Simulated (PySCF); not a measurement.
# Timings for PrH2: revPBE and TPSS

PrH2 has 3 atoms, and is taken here with a charge of +1 and with spin multiplicity 1. A run at the TPSS level (43 basis functions) needed 1.4 s in PySCF, on 2 threads of an Arm Neoverse V1, building on an earlier run. Every run below took under ten seconds.

Neighbour distances: Pr–H 1.99 Å. Single points with forces, run with PySCF 2.14.0. Settings: Pr lcecp-1-SVP with ECP48, H def2-SVP (43 functions); density fitting; 2 f electrons in the core, outside the multiplicity; started from an earlier run. Each one ran with 2 threads of an Arm Neoverse V1.

| Method | Energy (hartree) | HOMO–LUMO gap (eV) | Wall time |
| --- | --- | --- | --- |
| revPBE | −33.80098 | 3.02 | 1.0 s |
| TPSS | −33.77149 | 3.35 | 1.4 s |

No ratio is drawn from the two times, because of a start from an earlier run.

The TPSS run was launched with `OMP_NUM_THREADS=2 python run.py`.

Times are wall-clock times, each measured once on a shared host, where other jobs can slow it. The results hold for the settings shown, and need not be converged.
